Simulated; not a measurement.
# Timings for Ge64H: r²SCAN and HSE06

The system is a supercell of composition Ge64H. A run at the HSE06 level (65 atoms, 1×1×1 shifted k mesh) took 77 s, on one NVIDIA H100 GPU and 11 threads of an AMD EPYC 7R13 (Zen 3). Every run below took under five minutes.

Cell: 65 atoms, edges of 11.351 Å, angles of 90°, 22.50 Å³ per atom. Single points with forces, populations and analysis of states, computed with an electronic-structure code. Settings: a 1×1×1 shifted k mesh; spin-polarised; symmetry off. Each run used one NVIDIA H100 GPU and 11 threads of an AMD EPYC 7R13 (Zen 3).
- r²SCAN (plane waves to 500 eV with PAW): 9.4 s; gap 0.20 eV, largest force 0.436 eV/Å, net moment 1.00 μB
- HSE06 (plane waves to 420 eV with PAW; also fields on a grid): 77 s; largest force 0.368 eV/Å

No cost ratio is given, since the runs differ in settings. At one k point in this cell, the results of HSE06 may be off.

The HSE06 run was launched with `dft run in.yaml --threads 11 --pin off --max-ram 112100MiB --runs-dir r --events-out ev --progress --plain --backend cuda --devices 0, --max-vram 75GiB`.

Each time is the wall time of a single run on a shared host, where other jobs can slow it. Other jobs may have used the GPU too. The times of the program are those of a development build of December 2026. With spin, its times can include a search for a lower state. Gaps lie between the cell's highest filled and lowest empty level on the k mesh. Results belong to these settings; their convergence is not shown here.
